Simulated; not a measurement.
# Ge127Sb: results and run times by method

The system is a supercell of composition Ge127Sb with a charge of +1 per cell. A run at the HSE06 level (128 atoms, 1×1×1 shifted k mesh) finished in 4.1 min, on one NVIDIA GB200 GPU and 8 threads of an Arm Neoverse V2. Every run below took under five minutes.

Cell: 128 atoms, edges of 16.053 Å, angles of 60°, 22.85 Å³ per atom. Single points with forces, populations and analysis of states, computed with an electronic-structure code. Settings: a 1×1×1 shifted k mesh; no spin polarisation; symmetry off. Each run used one NVIDIA GB200 GPU and 8 threads of an Arm Neoverse V2.
- r²SCAN (plane waves to 500 eV with PAW): 16 s; gap 0.57 eV, largest force 0.038 eV/Å
- HSE06 (plane waves to 420 eV with PAW): 4.1 min; largest force 0.074 eV/Å

No ratio is drawn from the two times, since the runs differ in settings. At one k point in this cell, the results of HSE06 may be off.

The HSE06 run was launched with `dft run in.yaml --threads 8 --pin off --max-ram 118750MiB --runs-dir r --events-out ev --progress --plain --backend cuda --devices 0, --max-vram 170GiB`.

Times are wall-clock times, each measured once on a shared host, where other jobs can slow it. Other jobs may have used the GPU too. The times of the program are those of a development build of December 2026. Gaps lie between the cell's highest filled and lowest empty level on the k mesh. Results belong to these settings; their convergence is not shown here.
